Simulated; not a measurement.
What PBE and RPA@PBE cost for Cu3O4

Cu3O4 has 7 atoms, and is taken here as neutral and with spin multiplicity 2. A run at the RPA@PBE/def2-TZVP level (259 basis functions) finished in 25 s, on 4 threads of an Arm Neoverse V1, building on an earlier run.

Neighbour distances: Cu–Cu 2.56 Å, Cu–O 1.79 to 1.88 Å, O–O 1.35 Å. Single points, run with an electronic-structure code. Settings: unrestricted; no search from other starts. Each one ran with 4 threads of an Arm Neoverse V1.

Method     Basis                      Energy (hartree)  Correlation energy (hartree)  Dipole (D)  Wall time  Notes
PBE-D4     def2-TZVP (259 functions)  −5221.56202       –                             –           12 s       started from an earlier run
r²SCAN-D4  def2-TZVP (259 functions)  −5222.39426       –                             –           27 s       started from an earlier run
HF         6-31G (117 functions)      −5215.24088       –                             –           18 s
HSE06-D4   def2-TZVP (259 functions)  −5221.43690       –                             0.21        44 s       started from an earlier run; also forces
LC-ωPBE    def2-TZVP (259 functions)  −5221.68262       –                             –           44 s       started from an earlier run
PBE0-D4    def2-TZVP (259 functions)  −5221.45752       –                             –           2.4 min    started from an earlier run
PBE-QIDH   def2-TZVP (259 functions)  −5220.48712       –                             –           67 s       31 frozen orbitals; started from an earlier run
MP2        def2-TZVP (259 functions)  −5218.31763       −2.03785                      –           68 s       31 frozen orbitals; started from an earlier run
RPA@PBE    def2-TZVP (259 functions)  −5219.06130       −3.22969                      –           25 s       31 frozen orbitals; started from an earlier run

No ratio to PBE-D4/def2-TZVP is drawn for the higher levels, because of different settings or a start from an earlier run. ⟨S²⟩ of the unrestricted determinant reaches 2.37, against 0.75 for a pure spin state.

The RPA@PBE/def2-TZVP run was launched with:
    dft run in.yaml --threads 4 --pin off --events-out ev --progress --plain --max-ram 4787MiB

Each time is the wall time of a single run on a host shared with other jobs, which makes it rough. The program was a development build of December 2026, and later builds may differ in speed. The results hold for the settings shown, and need not be converged.
